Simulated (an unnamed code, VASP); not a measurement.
Ga8Al4Sb12: results and run times by method

The system is an interface cell of composition Ga8Al4Sb12. A run at the HSE06 level (24 atoms, 4×3×1 k mesh) took 22 s in the unnamed code, on one NVIDIA GB200 GPU and 8 threads of an Arm Neoverse V2.

Cell: 24 atoms, edges of 4.323, 6.113 and 26.040 Å, angles of 90°. Single point with forces, populations and analysis of states, run with the unnamed code. Settings: plane waves to 420 eV with PAW; a 4×3×1 k mesh; no spin polarisation. HSE06 took 22 s on one NVIDIA GB200 GPU and 8 threads of an Arm Neoverse V2. Result: gap 1.18 eV, largest force 0.056 eV/Å.

Another structure of this composition: 24 atoms, edges of 4.323, 6.113 and 26.045 Å, angles of 90°. Single point with forces and stress, computed with VASP 6.6.1. Settings: plane waves to 400 eV with PAW (Al, Ga_d, Sb); a 6×4×1 k mesh; no spin polarisation; PBEsol with 1 MPI rank on an Intel Xeon (Emerald Rapids). Result: gap 0.36 eV, largest force 0.180 eV/Å.

The HSE06 run was launched with:
    dft run in.yaml --threads 8 --pin off --max-ram 118750MiB --runs-dir r --events-out ev --progress --plain --backend cuda --devices 0, --max-vram 170GiB

Times are wall-clock times, each measured once on a host shared with other jobs, which makes it rough. Other jobs may have used the GPU too. The times of the unnamed code are those of a development build of December 2026. Gaps lie between the cell's highest filled and lowest empty level on the k mesh. Results belong to these settings; their convergence is not shown here.
